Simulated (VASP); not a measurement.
The cost of calculations on Si63

The system is a supercell of composition Si63 with a charge of −2 per cell. A run at the HSE06 level (63 atoms, 1×1×1 shifted k mesh) needed 24 min in VASP, with 1 MPI rank on an Intel Xeon Platinum 8259CL (Cascade Lake).

Cell: 63 atoms, edges of 10.866 Å, angles of 90°, 20.36 Å³ per atom. Single points with forces and stress, run with VASP 6.6.1. Settings: plane waves to 400 eV with PAW (Si); a 1×1×1 shifted k mesh; no spin polarisation; symmetry off. Each run used 1 MPI rank on an Intel Xeon Platinum 8259CL (Cascade Lake).

Method  Largest force (eV/Å)  Wall time  Notes
PBEsol  0.052                 5.3 min    also fields on a grid
HSE06   0.391                 24 min     PRECFOCK = Fast

No cost ratio is given, since the runs differ in settings. The time of HSE06 includes a first step with PBE, which took 4.8 min.

Each step of the HSE06 run was launched with:
    mpirun -np 1 vasp_std > vasp.out

Times are wall-clock times, each measured once on a shared host, where other jobs can slow it. Results belong to these settings; their convergence is not shown here.
